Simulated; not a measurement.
# C3H6BN: results and run times by method

C3H6BN (SMILES CB1N=C1C) has 11 atoms, and is taken here as neutral and with spin multiplicity 1. A run at the CCSD(T)/def2-TZVPP level (239 basis functions) took 2.1 min, on 2 threads of an Intel Xeon 6975P-C (Granite Rapids). Every run below took under five minutes.

Neighbour distances include: C–N 1.31 Å, B–N 1.43 Å, C–C 1.47 Å, B–C 1.45 to 1.55 Å. Single points, run with an electronic-structure code. Each one ran with 2 threads of an Intel Xeon 6975P-C (Granite Rapids).

| Method | Basis | Energy (hartree) | Correlation energy (hartree) | HOMO–LUMO gap (eV) | Dipole (D) | Wall time | Notes |
| --- | --- | --- | --- | --- | --- | --- | --- |
| LDA | def2-TZVPP (239 functions) | −195.74635 | – | 3.79 | – | 1.1 s |  |
| revPBE-D4 | def2-TZVPP (239 functions) | −197.55180 | – | 3.93 | – | 1.6 s |  |
| B97M-V | def2-TZVPP (239 functions) | −197.59696 | – | 4.65 | – | 6.0 s |  |
| r²SCAN-D4 | def2-TZVPP (239 functions) | −197.46517 | – | 4.39 | 2.25 | 3.3 s | also forces |
| HSE06-D4 | def2-TZVPP (239 functions) | −197.33444 | – | 5.68 | – | 2.2 s |  |
| PBE0-D4 | def2-TZVPP (239 functions) | −197.34669 | – | 6.48 | – | 2.1 s |  |
| r²SCAN0-D4 | def2-TZVPP (239 functions) | −197.44622 | – | 6.78 | – | 3.3 s |  |
| PBE-QIDH | def2-TZVPP (239 functions) | −197.30793 | – | – | – | 4.6 s | 5 frozen orbitals |
| MP2 | def2-QZVPP (465 functions) | −197.13276 | −0.83144 | – | – | 20 s | 5 frozen orbitals |
| RPA@PBE | def2-TZVPP (239 functions) | −197.53218 | −1.28393 | – | – | 4.2 s | 5 frozen orbitals |
| CCSD(T) | def2-TZVPP (239 functions) | −197.14509 | −0.85270 | – | – | 2.1 min | 5 frozen orbitals |

At the same numerical settings on the same kind of machine, PBE-QIDH/def2-TZVPP took about 4.4 times as long as LDA/def2-TZVPP, RPA@PBE/def2-TZVPP about 4.0 times and CCSD(T)/def2-TZVPP about 120 times. No ratio to LDA/def2-TZVPP is drawn for r²SCAN-D4/def2-TZVPP or MP2/def2-QZVPP, since the runs differ in settings.

The CCSD(T)/def2-TZVPP run was launched with `dft run in.yaml --threads 2 --pin off --events-out ev --progress --plain --max-ram 4352MiB`.

Times are wall-clock times, each measured once on a host shared with other jobs, which makes it rough. The times of the program are those of a development build of December 2026. Unless noted, its times include a search for a lower state from other starts. The results hold for the settings shown, and need not be converged.
